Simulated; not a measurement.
# CAlSi at 10 levels of theory: results, times and hardware

CAlSi has 3 atoms, and is taken here as neutral and with spin multiplicity 4, which need not be its ground state. A run at the CCSDT(Q)/cc-pVTZ level (98 basis functions) took 48 s, on one NVIDIA H100 GPU and 2 threads of an AMD EPYC 7R13 (Zen 3).

Neighbour distances: Si–C 1.75 Å, Al–C 1.86 Å. Single points, computed with an electronic-structure code. Settings: cc-pVTZ (98 functions).

| Method | Energy (hartree) | Correlation energy (hartree) | Dipole (D) | Wall time | Hardware | Notes |
| --- | --- | --- | --- | --- | --- | --- |
| PBE | −569.51189 | – | – | 3.6 s | 1 × NVIDIA H100 + 2 threads, AMD EPYC 7R13 (Zen 3) | unrestricted |
| r²SCAN | −569.76743 | – | 2.21 | 6.0 s | 1 × NVIDIA H100 + 2 threads, AMD EPYC 7R13 (Zen 3) | unrestricted; also forces |
| HF | −568.56781 | – | – | 20 s | 1 thread, AMD EPYC 7R13 (Zen 3) | unrestricted |
| B3LYP | −569.87649 | – | – | 2.2 s | 1 × NVIDIA H100 + 2 threads, AMD EPYC 7R13 (Zen 3) | unrestricted |
| r²SCAN0 | −569.74823 | – | – | 5.5 s | 1 × NVIDIA H100 + 2 threads, AMD EPYC 7R13 (Zen 3) | unrestricted |
| ωB97M-V | −569.78232 | – | 2.22 | 7.5 s | 1 × NVIDIA H100 + 2 threads, AMD EPYC 7R13 (Zen 3) | unrestricted; also forces |
| B2PLYP | −569.56650 | – | – | 13 s | 1 × NVIDIA H100 + 2 threads, AMD EPYC 7R13 (Zen 3) | 11 frozen orbitals; unrestricted |
| RPA@PBE | −569.02216 | −0.50025 | – | 7.0 s | 1 × NVIDIA H100 + 2 threads, AMD EPYC 7R13 (Zen 3) | 11 frozen orbitals; unrestricted |
| BCCD(T) | −568.86425 | −0.30371 | – | 19 s | 1 × NVIDIA H100 + 2 threads, AMD EPYC 7R13 (Zen 3) | 11 frozen orbitals; restricted open-shell |
| CCSDT(Q) | −568.87059 | −0.30566 | – | 48 s | 1 × NVIDIA H100 + 2 threads, AMD EPYC 7R13 (Zen 3) | 11 frozen orbitals; unrestricted |

No ratio to PBE is drawn for the higher levels, because of different settings or searches for a lower state. Some correlated runs don't start from the lowest Hartree–Fock determinant. ⟨S²⟩ of the unrestricted determinant reaches 4.04, against 3.75 for a pure spin state. The T1 diagnostic reaches 0.099, so coupled cluster is less dependable here than usual.

The CCSDT(Q) run was launched with `dft run in.yaml --threads 2 --pin off --events-out ev --progress --plain --max-ram 16896MiB --backend cuda --devices 0, --max-vram 18GiB`.

Times are wall-clock times, each measured once on a host shared with other jobs, which makes it rough. Other jobs may have used the GPU too. The times of the program are those of a development build of December 2026. Unless noted, its times include a search for a lower state from other starts. Results belong to these settings; their convergence is not shown here.
